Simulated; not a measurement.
# What PBE and CCSD(T) cost for Be2

Be2 has 2 atoms, and is taken here as neutral and with spin multiplicity 3, which need not be its ground state. A run at the CCSD(T)/def2-QZVPP level (72 basis functions) needed 2.9 s, on 4 threads of an Arm Neoverse V2.

No bond of normal length joins Be and Be, which come within 2.52 Å. Single points, run with an electronic-structure code. Settings: def2-QZVPP (72 functions); unrestricted.

| Method | Energy (hartree) | Correlation energy (hartree) | Wall time | Hardware | Notes |
| --- | --- | --- | --- | --- | --- |
| BLYP | −29.29745 | – | 1.6 s | 1 thread, Arm Neoverse V2 |  |
| PBE | −29.24287 | – | 2.0 s | 1 thread, Arm Neoverse V2 |  |
| B97M-V | −29.33806 | – | 18 s | 1 thread, Arm Neoverse V2 |  |
| r²SCAN | −29.28866 | – | 7.5 s | 1 thread, Arm Neoverse V2 |  |
| HF | −29.13693 | – | 1.1 s | 1 thread, Arm Neoverse V2 |  |
| B3LYP | −29.32161 | – | 1.6 s | 1 thread, Arm Neoverse V2 |  |
| PBE0 | −29.25596 | – | 1.4 s | 1 thread, Arm Neoverse V2 |  |
| ωB97M-V | −29.27699 | – | 11 s | 1 thread, Arm Neoverse V2 |  |
| B2PLYP | −29.26938 | – | 1.4 s | 1 thread, Arm Neoverse V2 | 2 frozen orbitals |
| CCSD(T) | −29.19332 | −0.05639 | 2.9 s | 4 threads, Arm Neoverse V2 | 2 frozen orbitals |

No ratio to PBE is drawn for the higher levels, because of different hardware or searches for a lower state.

The CCSD(T) run was launched with `dft run in.yaml --threads 4 --pin off --events-out ev --progress --plain --max-ram 9574MiB`.

Each time is the wall time of a single run on a host shared with other jobs, which makes it rough. The program was a development build of December 2026, and later builds may differ in speed. Unless noted, its times include a search for a lower state from other starts. The results hold for the settings shown, and need not be converged.
